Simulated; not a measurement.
# Timings for C7H11N: PBE, PBE0 and more

C7H11N (SMILES Cc1ccc(C)n1C) has 19 atoms, and is taken here as neutral and with spin multiplicity 1. A geometry optimisation at the PBE0-D4/def2-TZVP level (314 basis functions) needed 38 s, on 4 threads of an Intel Xeon Platinum 8488C (Sapphire Rapids). Every run below took under a minute.

Neighbour distances at the start: C–N 1.39 to 1.45 Å, C–C 1.39 to 1.49 Å, C–H 1.10 to 1.11 Å. Geometry optimisations, computed with an electronic-structure code.

| Method | Basis | Energy (hartree) | Dipole (D) | Wall time | Hardware |
| --- | --- | --- | --- | --- | --- |
| PBE-D4 | def2-SVP (167 functions) | −327.46595 | 2.23 | 10 s | 4 threads, Arm Neoverse V2 |
| HF | 6-31G* (142 functions) | −325.91660 | 2.09 | 18 s | 4 threads, Arm Neoverse V2 |
| PBE0-D4 | def2-TZVP (314 functions) | −327.85289 | 2.19 | 38 s | 4 threads, Intel Xeon Platinum 8488C (Sapphire Rapids) |

No ratio to PBE-D4/def2-SVP is drawn for PBE0-D4/def2-TZVP, since the runs differ in hardware and settings.

The PBE0-D4/def2-TZVP run was launched with `dft run input.yaml --threads 4 --pin off --max-ram 10240MiB --backend cpu --events-out ev --progress --plain --runs-dir out`.

Each time is the wall time of a single run on a shared host, where other jobs can slow it. The times of the program are those of a development build of December 2026. Unless noted, its times include a search for a lower state from other starts. The results hold for the settings shown, and need not be converged.
